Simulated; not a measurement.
# TaHOF4 at 2 levels of theory: results, times and hardware

TaHOF4 has 7 atoms, and is taken here with a charge of +1 and with spin multiplicity 2. A run at the B2PLYP/def2-TZVPP level (225 basis functions) finished in 29 s, on 4 threads of an Arm Neoverse V2.

Neighbour distances: Ta–F 1.87 to 1.88 Å, Ta–O 1.84 Å, O–H 0.96 Å. Single point, run with an electronic-structure code. Settings: def2-TZVPD (252 functions); unrestricted; core potential. PBE0 took 83 s on 2 threads of an Arm Neoverse V1. Result: energy −531.80987 hartree.

Another geometry was used too. Neighbour distances: Ta–F 1.46 to 2.26 Å, Ta–O 2.22 Å, O–H 0.86 Å. The geometry need not be a minimum. Single point, computed with an electronic-structure code. Settings: def2-TZVPP (225 functions); unrestricted; core potential. B2PLYP (5 frozen orbitals) took 29 s on 4 threads of an Arm Neoverse V2. Result: energy −531.75994 hartree.

The B2PLYP/def2-TZVPP run was launched with `dft run in.yaml --threads 4 --pin off --events-out ev --progress --plain --max-ram 10444MiB`.

Each time is the wall time of a single run on a host shared with other jobs, which makes it rough. The program was a development build of December 2026, and later builds may differ in speed. Unless noted, its times include a search for a lower state from other starts. The results hold for the settings shown, and need not be converged.
